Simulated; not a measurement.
# C39H30N2: results and run times by method

C39H30N2 has 71 atoms, and is taken here with a charge of −1 and with spin multiplicity 2. A run at the PBE0-D4/def2-SVP level (724 basis functions) finished in 32 s, on one NVIDIA H100 GPU and 2 threads of an AMD EPYC 7R13 (Zen 3). Every run below took under five minutes.

Neighbour distances: C–N 1.17 to 1.44 Å, C–C 1.39 to 1.48 Å, C–H 1.09 to 1.11 Å. Single points, computed with an electronic-structure code. Settings: def2-SVP (724 functions); unrestricted; no search from other starts; density fitting. Each run used one NVIDIA H100 GPU and 2 threads of an AMD EPYC 7R13 (Zen 3).
- PBE-D4 (started from an earlier run): 19 s; energy −1610.69824 hartree
- HF (started from an earlier run): 22 s; energy −1602.09328 hartree
- PBE0-D4: 32 s; energy −1610.82952 hartree

No ratio to PBE-D4 is drawn for PBE0-D4, since the runs differ in settings. The highest filled level lies above zero in at least one run, where the extra charge is then held only by the finite basis. ⟨S²⟩ of the unrestricted determinant reaches 3.90, against 0.75 for a pure spin state.

The starting geometry is the same as above. Geometry optimisation, computed with an electronic-structure code. Settings: def2-SVP (724 functions); unrestricted; no search from other starts; density fitting. r²SCAN-D4 took 4.5 min on one NVIDIA H100 GPU and 2 threads of an AMD EPYC 7R13 (Zen 3). Result: energy −1611.73439 hartree.

The PBE0-D4 run was launched with `dft run in.yaml --threads 2 --pin off --events-out ev --progress --plain --max-ram 32768MiB --backend cuda --devices 0, --max-vram 18GiB`.

Each time is the wall time of a single run on a shared host, where other jobs can slow it. Other jobs may have used the GPU too. The times of the program are those of a development build of December 2026. Results belong to these settings; their convergence is not shown here.
